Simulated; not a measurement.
# What HF and r²SCAN cost for BSnHF

BSnHF (SMILES [B]=[SnH][F]) has 4 atoms, and is taken here as neutral and with spin multiplicity 2. A run at the r²SCAN-D4/def2-SVP level (59 basis functions) took 3.6 s, on 1 thread of an Intel Xeon Platinum 8259CL (Cascade Lake). Every run below took under ten seconds.

Neighbour distances: Sn–F 2.04 Å, B–Sn 2.12 Å, Sn–H 1.89 Å. Single points, run with an electronic-structure code. Settings: unrestricted. Each run used 1 thread of an Intel Xeon Platinum 8259CL (Cascade Lake).

| Method | Basis | Energy (hartree) | Wall time | Notes |
| --- | --- | --- | --- | --- |
| r²SCAN-D4 | def2-SVP (59 functions) | −339.33955 | 3.6 s | no search from other starts; core potential |
| HF | STO-3G (38 functions) | −6086.03182 | 5.4 s |  |

No ratio is drawn from the two times, since the runs differ in settings. ⟨S²⟩ of the unrestricted determinant reaches 1.45, against 0.75 for a pure spin state.

The r²SCAN-D4/def2-SVP run was launched with `dft run input.yaml --threads 1 --pin off --max-ram 2610MiB --events-out events.jsonl --progress --plain --runs-dir runs`.

Each time is the wall time of a single run on a shared host, where other jobs can slow it. The times of the program are those of a development build of December 2026. Unless noted, its times include a search for a lower state from other starts. The results hold for the settings shown, and need not be converged.
